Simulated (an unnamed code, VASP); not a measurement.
# What r²SCAN cost for VIr

The system is a crystal of composition VIr. A run at the r²SCAN+U level (4 atoms, 5×7×4 k mesh) finished in 22 min in VASP, with 1 MPI rank on an Intel Xeon Platinum 8488C (Sapphire Rapids).

Starting cell: 4 atoms, space group Pmma, edges of 4.287, 2.725 and 4.608 Å, angles of 90°, 13.46 Å³ per atom. Relaxation of cell and atoms, run with the unnamed code. Settings: plane waves to 420 eV with PAW; a 10×16×10 k mesh; no spin polarisation; PBEsol. Result: relaxed volume 13.46 Å³/atom, no gap.

Another cell: 4 atoms, space group Pmma, edges of 4.291, 2.666 and 4.655 Å, angles of 90°, 13.31 Å³ per atom. Single point with forces, stress, populations and fields on a grid, computed with VASP 6.6.1. Settings: plane waves to 550 eV with PAW (Ir, V_sv); a 5×7×4 k mesh; spin-polarised; symmetry off. r²SCAN+U (U = 1.99 eV on Ir, 5.18 eV on V) took 22 min with 1 MPI rank on an Intel Xeon Platinum 8488C (Sapphire Rapids). Result: no gap, pressure 35.7 GPa, largest force 0.575 eV/Å, net moment 4.52 μB.

The forces show that the atoms are well away from equilibrium. The time of r²SCAN+U includes a first step with PBE, which took 6.5 min.

Each step of the r²SCAN+U run was launched with `mpirun -np 1 vasp_std > vasp.out`.

Each time is the wall time of a single run on a host shared with other jobs, which makes it rough. The unnamed code was a development build of December 2026. Results belong to these settings; their convergence is not shown here.
